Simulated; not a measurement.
# The cost of calculations on CH5Ge2N

CH5Ge2N has 9 atoms, and is taken here as neutral and with spin multiplicity 1. A run at the r²SCAN-D4/def2-SVP level (117 basis functions) needed 4.5 s, on 2 threads of an Intel Xeon at 2.5 GHz (Skylake/Cascade Lake).

Neighbour distances: Ge–N 1.83 to 1.84 Å, C–N 1.45 Å, Ge–H 1.65 to 1.67 Å, C–H 1.09 to 1.10 Å. Single points, computed with an electronic-structure code. Each one ran with 2 threads of an Intel Xeon at 2.5 GHz (Skylake/Cascade Lake).

| Method | Basis | Energy (hartree) | HOMO–LUMO gap (eV) | Wall time | Notes |
| --- | --- | --- | --- | --- | --- |
| r²SCAN-D4 | def2-SVP (117 functions) | −4249.17219 | 2.29 | 4.5 s | no search from other starts |
| HF | STO-3G (51 functions) | −4197.49388 | – | 0.98 s |  |

No cost ratio is given, since the runs differ in settings.

The r²SCAN-D4/def2-SVP run was launched with `dft run input.yaml --threads 2 --pin off --max-ram 4350MiB --events-out events.jsonl --progress --plain --runs-dir runs`.

Times are wall-clock times, each measured once on a shared host, where other jobs can slow it. The program was a development build of December 2026, and later builds may differ in speed. Unless noted, its times include a search for a lower state from other starts. Results belong to these settings; their convergence is not shown here.
